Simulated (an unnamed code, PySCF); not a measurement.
# The cost of calculations on C4H6BrFO

C4H6BrFO (SMILES FCC1(Br)COC1) has 13 atoms, and is taken here as neutral and with spin multiplicity 1.

Neighbour distances include: C–Br 1.95 Å, C–F 1.37 Å, C–O 1.43 Å, C–C 1.52 to 1.53 Å. Single points, run with the unnamed code. Each one ran with 4 threads of an AMD EPYC 9R45 (Zen 5).
- r²SCAN-D4 (def2-SVP, 146 functions; no search from other starts): 0.76 s; energy −2904.46703 hartree
- HF (STO-3G, 54 functions): 0.12 s; energy −2869.64481 hartree

No cost ratio is given, since the runs differ in settings.

Neighbour distances include: C–Br 1.95 Å, C–F 1.37 Å, C–O 1.43 Å, C–C 1.52 to 1.53 Å. NMR calculation with field gradients, computed with PySCF 2.14.0 (with in-house routines). Settings: pcSseg-1 (173 functions); density fitting; PBE0. Result: mean C shielding 103.8 ppm, mean H shielding 26.65 ppm, HOMO–LUMO gap 7.39 eV.

The r²SCAN-D4/def2-SVP run was launched with `dft run input.yaml --threads 4 --pin off --max-ram 7830MiB --events-out events.jsonl --progress --plain --runs-dir runs`.

Each time is the wall time of a single run on a host shared with other jobs, which makes it rough. The times of the unnamed code are those of a development build of December 2026. Unless noted, its times include a search for a lower state from other starts. Results belong to these settings; their convergence is not shown here.
